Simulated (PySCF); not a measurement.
# What ωB97X-D and PBE0 cost for C9H21O4V

C9H21O4V (SMILES CC(C)[O][V](=[O])([O]C(C)C)[O]C(C)C) has 35 atoms, and is taken here as neutral and with spin multiplicity 1. An NMR calculation at the PBE0/pcSseg-1 level (371 basis functions) needed 1.7 min in PySCF, on 2 threads of an AMD EPYC 9R14 (Zen 4). Every run below took under five minutes.

Neighbour distances: V–O 1.56 to 1.75 Å, C–O 1.41 Å, C–C 1.52 Å, C–H 1.10 to 1.11 Å. NMR calculations, computed with PySCF 2.14.0 (with in-house routines). Settings: pcSseg-1 (371 functions); density fitting. Hardware for each run: 2 threads of an AMD EPYC 9R14 (Zen 4).

| Method | Mean C shielding (ppm) | Mean H shielding (ppm) | HOMO–LUMO gap (eV) | Wall time | Notes |
| --- | --- | --- | --- | --- | --- |
| PBE0 | 139.6 | 29.37 | 6.06 | 1.7 min | also a triplet excitation |
| ωB97X-D | 140.2 | 29.50 | 9.67 | 2.2 min |  |

No cost ratio is given, since the runs differ in settings.

Times are wall-clock times, each measured once on a host shared with other jobs, which makes it rough. Results belong to these settings; their convergence is not shown here.
